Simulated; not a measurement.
# NbH at 2 levels of theory: results, times and hardware

The system is a crystal of composition NbH. A relaxation of cell and atoms at the r²SCAN level (2 atoms, 6×6×6 k mesh) finished in 5.7 s, on 1 thread of an Arm Neoverse V2.

Starting cell: 2 atoms, space group Pm-3m, edges of 2.782 Å, angles of 90°, 10.76 Å³ per atom. Relaxations of cell and atoms, computed with an electronic-structure code. Settings: no spin polarisation.
- PBE (plane waves to 420 eV with PAW; 20×20×20 mesh): 6.9 s on 1 thread of an AMD EPYC 9R45 (Zen 5); relaxed volume 10.56 Å³/atom, no gap
- r²SCAN (plane waves to 500 eV with PAW; 6×6×6 mesh): 5.7 s on 1 thread of an Arm Neoverse V2; relaxed volume 10.39 Å³/atom, no gap

No ratio is drawn from the two times, since the runs differ in hardware and settings.

The r²SCAN run was launched with `dft run input.yaml --threads 1 --pin off --max-ram 2560MiB --backend cpu --events-out ev --progress --plain --runs-dir out`.

Times are wall-clock times, each measured once on a host shared with other jobs, which makes it rough. The times of the program are those of a development build of December 2026. The results hold for the settings shown, and need not be converged.
